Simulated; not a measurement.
# Timings for Hf2TiN3: PBE and r²SCAN

The system is a crystal of composition Hf2TiN3. A run at the r²SCAN level (6 atoms, 12×12×6 k mesh) took 36 s, on 4 threads of an Arm Neoverse V1. Every run below took under a minute.

Cell: 6 atoms, space group P-3m1, edges of 3.164, 3.164 and 7.674 Å, angles of 90°, 90° and 120°, 11.09 Å³ per atom. Single points with forces and stress, run with an electronic-structure code. Settings: no spin polarisation. Each run used 4 threads of an Arm Neoverse V1.
- PBE (plane waves to 420 eV with PAW; 6×6×2 mesh): 1.0 s; no gap, pressure 0.0 GPa, largest force 0.220 eV/Å
- r²SCAN (plane waves to 500 eV with PAW; 12×12×6 mesh; also bands on a path, DOS, Bader charges and populations): 36 s; no gap, pressure −3.7 GPa, largest force 0.150 eV/Å

No cost ratio is given, since the runs differ in settings.

The r²SCAN run was launched with `dft run input.yaml --threads 4 --pin off --max-ram 8192MiB --backend cpu --events-out ev --progress --plain --runs-dir out`.

Each time is the wall time of a single run on a shared host, where other jobs can slow it. The program was a development build of December 2026, and later builds may differ in speed. The results hold for the settings shown, and need not be converged.
